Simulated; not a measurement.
# Timings for C4H8F8Si4: PBE, CCSD(T) and more

C4H8F8Si4 has 24 atoms, and is taken here as neutral and with spin multiplicity 1. A run at the CCSD(T)/def2-SVP level (280 basis functions) needed 22 s, on one NVIDIA H100 GPU and 2 threads of an AMD EPYC 7R13 (Zen 3), building on an earlier run.

Neighbour distances: Si–F 1.62 to 1.63 Å, Si–C 1.85 to 1.86 Å, C–H 1.10 to 1.11 Å. Single points, computed with an electronic-structure code. Settings: no search from other starts. Hardware for each run: one NVIDIA H100 GPU and 2 threads of an AMD EPYC 7R13 (Zen 3).

| Method | Basis | Energy (hartree) | Correlation energy (hartree) | HOMO–LUMO gap (eV) | Wall time | Notes |
| --- | --- | --- | --- | --- | --- | --- |
| PBE-D4 | def2-TZVP (568 functions) | −2113.56421 | – | 6.56 | 5.5 s | density fitting; started from an earlier run |
| r²SCAN-D4 | def2-TZVP (568 functions) | −2114.61143 | – | 7.17 | 7.5 s | density fitting; started from an earlier run |
| HF | STO-3G (104 functions) | −2081.36090 | – | 20.96 | 3.8 s |  |
| B3LYP-D4 | def2-TZVP (568 functions) | −2115.23073 | – | 8.49 | 8.5 s | density fitting; started from an earlier run |
| PBE0-D4 | def2-TZVP (568 functions) | −2113.69723 | – | 8.85 | 8.5 s | density fitting; started from an earlier run; also forces |
| ωB97X-V | def2-TZVP (568 functions) | −2114.62303 | – | 13.32 | 12 s | density fitting; started from an earlier run |
| MP2 | def2-TZVP (568 functions) | −2111.62040 | −3.09904 | – | 4.7 s | 32 frozen orbitals; started from an earlier run |
| RPA@PBE | def2-TZVP (568 functions) | −2113.06822 | −4.75149 | – | 12 s | 32 frozen orbitals; started from an earlier run |
| CCSD(T) | def2-SVP (280 functions) | −2109.39285 | −2.51639 | – | 22 s | 32 frozen orbitals; started from an earlier run |

No ratio to PBE-D4/def2-TZVP is drawn for the higher levels, because of different settings or a start from an earlier run.

The CCSD(T)/def2-SVP run was launched with `dft run in.yaml --threads 2 --pin off --events-out ev --progress --plain --max-ram 32768MiB --backend cuda --devices 0, --max-vram 18GiB`.

Times are wall-clock times, each measured once on a shared host, where other jobs can slow it. Other jobs may have used the GPU too. The program was a development build of December 2026, and later builds may differ in speed. Results belong to these settings; their convergence is not shown here.
